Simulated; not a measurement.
# How long does r²SCAN take for GeSiH5TeF?

GeSiH5TeF (SMILES F[SiH2][GeH-][TeH2+]) has 9 atoms, and is taken here as neutral and with spin multiplicity 1. A run at the r²SCAN-D4/def2-SVP level (115 basis functions) took 1.1 s, on 2 threads of an Intel Xeon 6975P-C (Granite Rapids). Every run below took under ten seconds.

Neighbour distances include: Ge–Te 2.62 Å, Ge–Si 2.40 Å, Si–F 1.62 Å, Te–H 1.64 to 1.65 Å. Single points, computed with an electronic-structure code. Each one ran with 2 threads of an Intel Xeon 6975P-C (Granite Rapids).

| Method | Basis | Energy (hartree) | HOMO–LUMO gap (eV) | Wall time | Notes |
| --- | --- | --- | --- | --- | --- |
| r²SCAN-D4 | def2-SVP (115 functions) | −2736.96489 | 2.83 | 1.1 s | no search from other starts; core potential |
| HF | STO-3G (64 functions) | −8985.36700 | – | 0.42 s |  |

No cost ratio is given, since the runs differ in settings.

The r²SCAN-D4/def2-SVP run was launched with `dft run input.yaml --threads 2 --pin off --max-ram 4350MiB --events-out events.jsonl --progress --plain --runs-dir runs`.

Each time is the wall time of a single run on a shared host, where other jobs can slow it. The program was a development build of December 2026, and later builds may differ in speed. Unless noted, its times include a search for a lower state from other starts. Results belong to these settings; their convergence is not shown here.
